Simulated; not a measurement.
The cost of calculations on NiCu5

The system is a crystal of composition NiCu5. A run at the r²SCAN level (6 atoms, 12×12×10 k mesh) took 2.1 min, on 4 threads of an Arm Neoverse V1. Every run below took under five minutes.

Cell: 6 atoms, space group P-62m, edges of 4.409, 4.409 and 4.187 Å, angles of 90°, 90° and 120°, 11.75 Å³ per atom. Single points with forces and stress, computed with an electronic-structure code. Settings: no spin polarisation. Each one ran with 4 threads of an Arm Neoverse V1.

Method  Basis        k mesh    Gap (eV)  Pressure (GPa)  Largest force (eV/Å)  Wall time  Notes
PBE     PAW, 420 eV  6×6×4     none      0.0             0.013                 2.8 s
r²SCAN  PAW, 500 eV  12×12×10  none      −6.8            0.016                 2.1 min    also bands on a path, DOS, Bader charges and populations

No ratio is drawn from the two times, since the runs differ in settings.

The r²SCAN run was launched with:
    dft run input.yaml --threads 4 --pin off --max-ram 8192MiB --backend cpu --events-out ev --progress --plain --runs-dir out

Times are wall-clock times, each measured once on a host shared with other jobs, which makes it rough. The program was a development build of December 2026, and later builds may differ in speed. The results hold for the settings shown, and need not be converged.
